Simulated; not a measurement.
# Timings for C3H8FO: r²SCAN, CCSD(T) and more

C3H8FO (SMILES [OH2+]CCCF) has 13 atoms, and is taken here with a charge of +1 and with spin multiplicity 1. A run at the CCSD(T)/def2-SVP level (110 basis functions) needed 13 s, on 2 threads of an Arm Neoverse V1.

Neighbour distances include: C–F 1.46 Å, C–O 1.54 Å, C–C 1.52 to 1.53 Å, O–H 0.99 to 1.04 Å. Single points, run with an electronic-structure code. Each run used 2 threads of an Arm Neoverse V1.
- PBE0 (def2-SVPD, 170 functions; also forces): 4.8 s; energy −293.38979 hartree, HOMO–LUMO gap 9.96 eV
- MP2 (def2-TZVPP, 267 functions; 5 frozen orbitals): 6.3 s; energy −293.41870 hartree, correlation energy −1.01068 hartree
- CCSD(T) (def2-SVP, 110 functions; 5 frozen orbitals): 13 s; energy −292.93364 hartree, correlation energy −0.87293 hartree

No ratio to PBE0/def2-SVPD is drawn for MP2/def2-TZVPP or CCSD(T)/def2-SVP, since the runs differ in settings.

Another geometry was used too. Neighbour distances include: C–F 1.40 Å, C–O 1.48 Å, C–C 1.52 Å, O–H 0.98 to 1.00 Å. Single point, run with an electronic-structure code. Settings: def2-SVP (110 functions); no search from other starts. r²SCAN-D4 took 1.9 s on 2 threads of an Arm Neoverse V1. Result: energy −293.52756 hartree.

The CCSD(T)/def2-SVP run was launched with `dft run input.yaml --threads 2 --pin off --max-ram 4350MiB --events-out events.jsonl --progress --plain --runs-dir runs`.

Times are wall-clock times, each measured once on a shared host, where other jobs can slow it. The program was a development build of December 2026, and later builds may differ in speed. Unless noted, its times include a search for a lower state from other starts. The results hold for the settings shown, and need not be converged.
